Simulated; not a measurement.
# CH2B2O at 6 levels of theory: results, times and hardware

CH2B2O (SMILES B#COB) has 6 atoms, and is taken here as neutral and with spin multiplicity 1. A run at the CCSD(T)/def2-TZVPP level (152 basis functions) needed 42 s, on 2 threads of an Intel Xeon Platinum 8259CL (Cascade Lake).

Neighbour distances: C–O 1.24 Å, B–O 1.35 Å, B–C 1.46 Å, B–H 1.19 Å. Single points, run with an electronic-structure code. Settings: def2-TZVPP (152 functions). Each run used 2 threads of an Intel Xeon Platinum 8259CL (Cascade Lake).

| Method | Energy (hartree) | Correlation energy (hartree) | HOMO–LUMO gap (eV) | Wall time | Notes |
| --- | --- | --- | --- | --- | --- |
| PBE-D4 | −163.86542 | – | – | 1.8 s |  |
| r²SCAN-D4 | −163.97120 | – | – | 3.3 s |  |
| B3LYP-D4 | −164.08619 | – | – | 2.1 s |  |
| PBE0-D4 | −163.86061 | – | 2.39 | 1.9 s |  |
| ωB97M-V | −164.00129 | – | – | 11 s |  |
| CCSD(T) | −163.71527 | −0.62128 | – | 42 s | 4 frozen orbitals |

With matching settings and hardware, r²SCAN-D4 took about 1.9 times as long as PBE-D4, ωB97M-V about 6.3 times and CCSD(T) about 24 times. The T1 diagnostic reaches 0.061, so coupled cluster is less dependable here than usual.

The CCSD(T) run was launched with `dft run in.yaml --threads 2 --pin off --events-out ev --progress --plain --max-ram 4352MiB`.

Times are wall-clock times, each measured once on a host shared with other jobs, which makes it rough. The times of the program are those of a development build of December 2026. Unless noted, its times include a search for a lower state from other starts. The results hold for the settings shown, and need not be converged.
